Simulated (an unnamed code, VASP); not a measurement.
In2Sb2Se3 at 3 levels of theory: results, times and hardware

The system is an interface cell of composition In2Sb2Se3. A run at the HSE06 level (7 atoms, 6×6×1 k mesh) finished in 6.8 min in the unnamed code, on 2 threads of an Arm Neoverse N1.

Cell: 7 atoms, edges of 4.056, 4.056 and 26.600 Å, angles of 90°, 90° and 120°. Single points, run with the unnamed code. Each run used 2 threads of an Arm Neoverse N1.

Method   Basis                           k mesh   Gap (eV)  Largest force (eV/Å)  Wall time  Notes
PBE+SOC  fully relativistic PAW, 420 eV  12×12×1  0.51      0.098                 7.8 min    noncollinear spin; also forces and fields on a grid
HSE06    PAW (an earlier set), 420 eV    6×6×1    1.26      –                     6.8 min    no spin polarisation

No ratio is drawn from the two times, since the runs differ in settings.

Another structure of this composition: 7 atoms, edges of 4.050, 4.050 and 26.600 Å, angles of 90°, 90° and 120°. Single point with forces and stress, run with VASP 6.6.1. Settings: plane waves to 440 eV with PAW (In_d, Sb, Se); a 12×12×1 k mesh; no spin polarisation. r²SCAN+rVV10 result: gap 1.06 eV, largest force 0.130 eV/Å.

The HSE06 run was launched with:
    dft run input.yaml --threads 2 --pin off --max-ram 5120MiB --backend cpu --events-out ev --progress --plain --runs-dir out

Times are wall-clock times, each measured once on a shared host, where other jobs can slow it. The times of the unnamed code are those of a development build of December 2026. With spin, its times can include a search for a lower state. Gaps lie between the cell's highest filled and lowest empty level on the k mesh. The results hold for the settings shown, and need not be converged.
